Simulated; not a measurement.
# The cost of calculations on Li64S33

The system is a supercell of composition Li64S33 with a charge of −1 per cell. A run at the HSE06 level (97 atoms, 1×1×1 shifted k mesh) took 37 s, on one NVIDIA GB200 GPU and 8 threads of an Arm Neoverse V2. Every run below took under a minute.

Cell: 97 atoms, edges of 11.314 Å, angles of 90°, 14.93 Å³ per atom. Single points with forces, populations and analysis of states, run with an electronic-structure code. Settings: a 1×1×1 shifted k mesh; spin-polarised; symmetry off. Hardware for each run: one NVIDIA GB200 GPU and 8 threads of an Arm Neoverse V2.

| Method | Basis | Gap (eV) | Largest force (eV/Å) | Net moment (μB) | Wall time |
| --- | --- | --- | --- | --- | --- |
| r²SCAN | PAW, 500 eV | 0.82 | 0.089 | 1.00 | 7.3 s |
| HSE06 | PAW, 420 eV | – | 0.064 | – | 37 s |

No ratio is drawn from the two times, since the runs differ in settings. At one k point in this cell, the results of HSE06 may be off.

The HSE06 run was launched with `dft run in.yaml --threads 8 --pin off --max-ram 118750MiB --runs-dir r --events-out ev --progress --plain --backend cuda --devices 0, --max-vram 170GiB`.

Each time is the wall time of a single run on a host shared with other jobs, which makes it rough. Other jobs may have used the GPU too. The program was a development build of December 2026, and later builds may differ in speed. With spin, its times can include a search for a lower state. Gaps lie between the cell's highest filled and lowest empty level on the k mesh. Results belong to these settings; their convergence is not shown here.
